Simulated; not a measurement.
# How long does CCSDT(Q) take for Si3H?

Si3H has 4 atoms, and is taken here as neutral and with spin multiplicity 6, which need not be its ground state. A run at the CCSDT(Q)/cc-pVDZ level (59 basis functions) took 2.5 min, on 1 thread of an AMD EPYC. Every run below took under five minutes.

Neighbour distances: Si–Si 2.28 Å, Si–H 1.55 Å. Single points, run with an electronic-structure code. Settings: cc-pVDZ (59 functions). Each one ran with 1 thread of an AMD EPYC.

| Method | Energy (hartree) | Correlation energy (hartree) | Dipole (D) | Wall time | Notes |
| --- | --- | --- | --- | --- | --- |
| PBE | −868.38753 | – | – | 8.5 s | unrestricted |
| B97M-V | −868.60312 | – | – | 28 s | unrestricted |
| r²SCAN | −868.74537 | – | 0.01 | 17 s | unrestricted; also forces |
| HF | −867.15794 | – | – | 4.0 s | unrestricted |
| B3LYP | −868.87021 | – | – | 5.5 s | unrestricted |
| PBE0 | −868.46157 | – | 0.01 | 7.5 s | unrestricted; also forces |
| ωB97M-V | −868.74783 | – | 0.07 | 20 s | unrestricted; also forces |
| PBE-QIDH | −868.16786 | – | – | 7.5 s | 15 frozen orbitals; unrestricted |
| MP2 | −867.35945 | −0.21099 | – | 11 s | 15 frozen orbitals; restricted open-shell |
| RPA@PBE | −867.54985 | −0.42087 | – | 15 s | 15 frozen orbitals; unrestricted |
| CCSD | −867.40965 | −0.25171 | – | 23 s | 15 frozen orbitals; unrestricted |
| CCSD(T) | −867.42261 | −0.26467 | – | 34 s | 15 frozen orbitals; unrestricted; also forces |
| CCSDT(Q) | −867.42658 | −0.26863 | – | 2.5 min | 15 frozen orbitals; unrestricted |

No ratio to PBE is drawn for the higher levels, because of different settings or searches for a lower state. CCSDT(Q) lies 3.97 millihartree below CCSD(T).

The CCSDT(Q) run was launched with `dft run in.yaml --threads 1 --pin off --events-out ev --progress --plain --max-ram 2393MiB`.

Times are wall-clock times, each measured once on a host shared with other jobs, which makes it rough. The program was a development build of December 2026, and later builds may differ in speed. Unless noted, its times include a search for a lower state from other starts. The results hold for the settings shown, and need not be converged.
